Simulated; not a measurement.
# How long does RPA@PBE take for Cd2O2?

Cd2O2 has 4 atoms, and is taken here as neutral and with spin multiplicity 3, which need not be its ground state. A run at the RPA@PBE/def2-TZVP level (142 basis functions) finished in 4.1 s, on 4 threads of an Arm Neoverse V1, building on an earlier run. Every run below took under a minute.

Neighbour distances: Cd–Cd 3.20 Å, O–O 1.24 Å. No bond of normal length joins Cd2 and O2, which come within 2.92 Å. Single points, computed with an electronic-structure code. Settings: def2-TZVP (142 functions); unrestricted; no search from other starts; core potential; started from an earlier run. Each one ran with 4 threads of an Arm Neoverse V1.

| Method | Energy (hartree) | Correlation energy (hartree) | Wall time | Notes |
| --- | --- | --- | --- | --- |
| LDA | −484.31982 | – | 0.90 s |  |
| PBE-D4 | −485.83837 | – | 1.8 s |  |
| B97M-V | −485.90251 | – | 7.5 s |  |
| r²SCAN-D4 | −486.00257 | – | 4.3 s |  |
| HF | −483.41918 | – | 10 s |  |
| PBE0-D4 | −485.78750 | – | 2.6 s |  |
| r²SCAN0-D4 | −485.88958 | – | 5.5 s |  |
| r²SCANh-D4 | −485.95663 | – | 5.0 s |  |
| RPA@PBE | −485.33726 | −1.98946 | 4.1 s | 2 frozen orbitals |

No ratio to PBE-D4 is drawn for the higher levels, because of a start from an earlier run.

The RPA@PBE run was launched with `dft run in.yaml --threads 4 --pin off --events-out ev --progress --plain --max-ram 3916MiB`.

Times are wall-clock times, each measured once on a shared host, where other jobs can slow it. The times of the program are those of a development build of December 2026. The results hold for the settings shown, and need not be converged.
